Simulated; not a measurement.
# Timings for C3H6BNO: PBE, B3LYP and more

C3H6BNO (SMILES C=CC1(N)BO1) has 12 atoms, and is taken here as neutral and with spin multiplicity 1. A geometry optimisation at the B3LYP/def2-SVP level (114 basis functions) finished in 81 s, on 2 threads of an Intel Xeon Platinum 8488C (Sapphire Rapids). Every run below took under five minutes.

Neighbour distances at the start include: C–O 1.41 Å, C–N 1.46 Å, B–O 1.49 Å, C–C 1.39 to 1.49 Å. Geometry optimisations, computed with an electronic-structure code. Settings: def2-SVP (114 functions).

| Method | Energy (hartree) | Dipole (D) | Wall time | Hardware |
| --- | --- | --- | --- | --- |
| PBE-D4 | −272.20706 | 4.97 | 16 s | 4 threads, Intel Xeon 6975P-C (Granite Rapids) |
| B3LYP | −272.53811 | 5.87 | 81 s | 2 threads, Intel Xeon Platinum 8488C (Sapphire Rapids) |
| PBE0 | −272.20858 | 5.33 | 70 s | 2 threads, Intel Xeon 6975P-C (Granite Rapids) |

No ratio to PBE-D4 is drawn for B3LYP or PBE0, since the runs differ in hardware and settings.

The B3LYP run was launched with `dft run input.yaml --threads 2 --pin off --max-ram 3072MiB --backend cpu --events-out ev --progress --plain --runs-dir out`.

Each time is the wall time of a single run on a host shared with other jobs, which makes it rough. The program was a development build of December 2026, and later builds may differ in speed. Unless noted, its times include a search for a lower state from other starts. Results belong to these settings; their convergence is not shown here.
